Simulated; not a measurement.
# C44H30 at 2 levels of theory: results, times and hardware

The system is a wire of composition C44H30. A run at the HSE06 level (74 atoms, 1×1×4 k mesh) finished in 13 min, on 7 threads of an Arm Neoverse V2.

Starting cell: 74 atoms, edges of 20.200, 20.200 and 3.554 Å, angles of 90°. Relaxation of the atoms, computed with an electronic-structure code. Further output: populations. Settings: plane waves to 420 eV with PAW; a 1×1×6 k mesh; no spin polarisation. PBEsol took 3.1 min on 7 threads of an Arm Neoverse V2. Result: gap 3.19 eV.

Cell: 74 atoms, edges of 20.200, 20.200 and 3.554 Å, angles of 90°. Its atoms' positions may differ from those above. Single point with forces, populations and analysis of states, computed with an electronic-structure code. Settings: plane waves to 420 eV with PAW; a 1×1×4 k mesh; no spin polarisation. HSE06 took 13 min on 7 threads of an Arm Neoverse V2. Result: gap 4.01 eV, largest force 0.520 eV/Å.

The forces show that the atoms are well away from equilibrium.

The HSE06 run was launched with `dft run in.yaml --threads 7 --pin off --max-ram 13300MiB --runs-dir r --events-out ev --progress --plain`.

Times are wall-clock times, each measured once on a host shared with other jobs, which makes it rough. The program was a development build of December 2026, and later builds may differ in speed. Gaps lie between the cell's highest filled and lowest empty level on the k mesh. Results belong to these settings; their convergence is not shown here.
